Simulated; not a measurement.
# C2H9AlSSi: results and run times by method

C2H9AlSSi (SMILES [CH3][Al]([SH])[CH2][SiH3]) has 14 atoms, and is taken here as neutral and with spin multiplicity 3, which need not be its ground state. A run at the PBE0/def2-SVPD level (187 basis functions) finished in 32 s, on 2 threads of an Intel Xeon Platinum 8488C (Sapphire Rapids).

Neighbour distances include: Al–S 2.20 Å, Si–C 1.88 Å, Al–C 1.95 to 1.96 Å, S–H 1.35 Å. Single point, computed with an electronic-structure code. Settings: def2-SVPD (187 functions); unrestricted. PBE0 took 32 s on 2 threads of an Intel Xeon Platinum 8488C (Sapphire Rapids). Result: energy −1010.79285 hartree.

Another geometry was used too. Neighbour distances include: Al–S 2.21 Å, Si–C 1.91 Å, Al–C 1.99 to 2.00 Å, S–H 1.33 Å. Single point, computed with an electronic-structure code. Settings: def2-SVP (127 functions); unrestricted; no search from other starts. r²SCAN-D4 took 6.3 s on 2 threads of an Intel Xeon Platinum 8488C (Sapphire Rapids). Result: energy −1011.13821 hartree.

The PBE0/def2-SVPD run was launched with `dft run input.yaml --threads 2 --pin off --max-ram 5220MiB --events-out events.jsonl --progress --plain --runs-dir runs`.

Times are wall-clock times, each measured once on a shared host, where other jobs can slow it. The program was a development build of December 2026, and later builds may differ in speed. Unless noted, its times include a search for a lower state from other starts. Results belong to these settings; their convergence is not shown here.
